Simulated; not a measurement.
# Timings for C3H5FSi: BLYP, CCSD(T) and more

C3H5FSi (SMILES FCC#C[SiH3]) has 10 atoms, and is taken here as neutral and with spin multiplicity 1. A run at the CCSD(T)/def2-TZVPP level (236 basis functions) finished in 47 s, on 4 threads of an Intel Xeon Platinum 8559C (Emerald Rapids). Every run below took under a minute.

Neighbour distances include: Si–C 1.82 Å, C–F 1.38 Å, C–C 1.21 to 1.45 Å, Si–H 1.48 Å. Single points, computed with an electronic-structure code. Hardware for each run: 4 threads of an Intel Xeon Platinum 8559C (Emerald Rapids).

| Method | Basis | Energy (hartree) | Correlation energy (hartree) | HOMO–LUMO gap (eV) | Dipole (D) | Wall time | Notes |
| --- | --- | --- | --- | --- | --- | --- | --- |
| BLYP-D4 | def2-TZVPP (236 functions) | −506.64250 | – | 5.30 | – | 1.1 s |  |
| revPBE-D4 | def2-TZVPP (236 functions) | −506.57880 | – | 5.32 | – | 1.2 s |  |
| B97M-V | def2-TZVPP (236 functions) | −506.57908 | – | 5.80 | – | 4.1 s |  |
| r²SCAN-D4 | def2-TZVPP (236 functions) | −506.54581 | – | 5.75 | 1.55 | 2.4 s | also forces |
| HSE06-D4 | def2-TZVPP (236 functions) | −506.30782 | – | 6.69 | – | 1.8 s |  |
| PBE0-D4 | def2-TZVPP (236 functions) | −506.32567 | – | 7.47 | – | 1.3 s |  |
| r²SCAN0-D4 | def2-TZVPP (236 functions) | −506.51455 | – | 7.77 | – | 2.3 s |  |
| B2PLYP | def2-TZVPP (236 functions) | −506.41024 | – | – | – | 3.2 s | 9 frozen orbitals |
| MP2 | def2-QZVPP (448 functions) | −505.84166 | −0.90044 | – | – | 12 s | 9 frozen orbitals |
| RPA@PBE | def2-TZVPP (236 functions) | −506.23468 | −1.37056 | – | – | 2.7 s | 9 frozen orbitals |
| CCSD(T) | def2-TZVPP (236 functions) | −505.83191 | −0.90888 | – | – | 47 s | 9 frozen orbitals |

At the same numerical settings on the same kind of machine, B2PLYP/def2-TZVPP took about 2.7 times as long as BLYP-D4/def2-TZVPP, RPA@PBE/def2-TZVPP about 2.4 times and CCSD(T)/def2-TZVPP about 40 times. No ratio to BLYP-D4/def2-TZVPP is drawn for r²SCAN-D4/def2-TZVPP or MP2/def2-QZVPP, since the runs differ in settings.

The CCSD(T)/def2-TZVPP run was launched with `dft run in.yaml --threads 4 --pin off --events-out ev --progress --plain --max-ram 10444MiB`.

Each time is the wall time of a single run on a shared host, where other jobs can slow it. The times of the program are those of a development build of December 2026. Unless noted, its times include a search for a lower state from other starts. Results belong to these settings; their convergence is not shown here.
